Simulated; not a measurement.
# The cost of calculations on La2HfO5

The system is a crystal of composition La2HfO5. A run at the HSE06 level (16 atoms, 4×4×2 k mesh) finished in 2.5 min, on one NVIDIA H100 GPU and 2 threads of an AMD EPYC 7R13 (Zen 3). Every run below took under five minutes.

Cell: 16 atoms, space group C2/c, edges of 6.499, 6.499 and 7.889 Å, angles of 108.4°, 108.4° and 51.3°, 15.22 Å³ per atom. Single points with forces, stress and bands on a path, run with an electronic-structure code. Settings: no spin polarisation. Each run used one NVIDIA H100 GPU and 2 threads of an AMD EPYC 7R13 (Zen 3).
- PBE (plane waves to 420 eV with PAW; 6×6×4 mesh; also fields on a grid): 12 s; gap 3.36 eV, pressure 2.4 GPa, largest force 0.219 eV/Å
- r²SCAN (plane waves to 500 eV with PAW; 6×6×4 mesh): 14 s; gap 3.81 eV, pressure 0.0 GPa, largest force 0.001 eV/Å
- HSE06 (plane waves to 420 eV with PAW; 4×4×2 mesh): 2.5 min; gap 4.88 eV, pressure −0.7 GPa, largest force 0.136 eV/Å
- PBE0 (plane waves to 420 eV with PAW; 4×4×2 mesh): 2.6 min; gap 5.61 eV, pressure −0.6 GPa, largest force 0.125 eV/Å

No ratio to PBE is drawn for r²SCAN, HSE06 or PBE0, since the runs differ in settings.

Starting cell: 16 atoms, space group C2/c, edges of 6.542, 6.542 and 7.920 Å, angles of 108.4°, 108.4° and 51.1°, 15.46 Å³ per atom. Relaxation of cell and atoms, computed with an electronic-structure code. Settings: plane waves to 500 eV with PAW; a 6×6×4 k mesh; no spin polarisation. r²SCAN took 71 s on one NVIDIA H100 GPU and 2 threads of an AMD EPYC 7R13 (Zen 3). Result: relaxed volume 15.22 Å³/atom, gap 3.81 eV.

Times are wall-clock times, each measured once on a shared host, where other jobs can slow it. Other jobs may have used the GPU too. The times of the program are those of a development build of December 2026. Gaps are read on the k mesh, which can miss the band edges. Results belong to these settings; their convergence is not shown here.
